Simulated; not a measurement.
How long does PBE0 take for C20H4CoF8N4?

C20H4CoF8N4 has 37 atoms, and is taken here with a charge of −1 and with spin multiplicity 3, which need not be its ground state. A run at the PBE0-D4/def2-SVP level (499 basis functions) finished in 33 s, on one NVIDIA H100 GPU and 2 threads of an AMD EPYC 7R13 (Zen 3). Every run below took under a minute.

Neighbour distances include: Co–N 1.97 Å, C–F 1.33 Å, C–N 1.38 Å, C–C 1.37 to 1.45 Å. Single points, computed with an electronic-structure code. Settings: def2-SVP (499 functions); unrestricted; no search from other starts; density fitting. Each run used one NVIDIA H100 GPU and 2 threads of an AMD EPYC 7R13 (Zen 3).

Method     Energy (hartree)  Wall time  Notes
PBE-D4     −3161.64901       17 s       started from an earlier run
r²SCAN-D4  −3162.83673       20 s       started from an earlier run
PBE0-D4    −3161.64148       33 s

No ratio to PBE-D4 is drawn for r²SCAN-D4 or PBE0-D4, because of different settings or a start from an earlier run. The highest filled level lies above zero in at least one run, where the extra charge is then held only by the finite basis.

The PBE0-D4 run was launched with:
    dft run in.yaml --threads 2 --pin off --events-out ev --progress --plain --max-ram 22528MiB --backend cuda --devices 0, --max-vram 18GiB

Each time is the wall time of a single run on a host shared with other jobs, which makes it rough. Other jobs may have used the GPU too. The program was a development build of December 2026, and later builds may differ in speed. Results belong to these settings; their convergence is not shown here.
